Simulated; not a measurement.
# Timings for LiBiP2O7: PBE and r²SCAN

The system is a periodic cell of composition LiBiP2O7. A run at the r²SCAN level (22 atoms, 4×3×3 k mesh) needed 2.7 min, on 1 thread of an Arm Neoverse V2.

Cell: 22 atoms, space group P2_1, edges of 5.038, 9.076 and 7.455 Å, angles of 90°, 107.3° and 90°, 14.79 Å³ per atom. Single points with forces, stress, populations and field gradients, computed with an electronic-structure code. Settings: a 4×3×3 k mesh; no spin polarisation. Each run used 1 thread of an Arm Neoverse V2.

| Method | Basis | Gap (eV) | Pressure (GPa) | Largest force (eV/Å) | Wall time |
| --- | --- | --- | --- | --- | --- |
| PBE | PAW, 420 eV | 4.25 | 0.4 | 0.138 | 79 s |
| r²SCAN | PAW, 500 eV | 4.69 | −4.0 | 0.533 | 2.7 min |

No cost ratio is given, since the runs differ in settings.

The r²SCAN run was launched with `dft run input.yaml --threads 1 --pin off --max-ram 2560MiB --backend cpu --events-out ev --progress --plain --runs-dir out`.

Times are wall-clock times, each measured once on a host shared with other jobs, which makes it rough. The program was a development build of December 2026, and later builds may differ in speed. Gaps are read on the k mesh, which can miss the band edges. The results hold for the settings shown, and need not be converged.
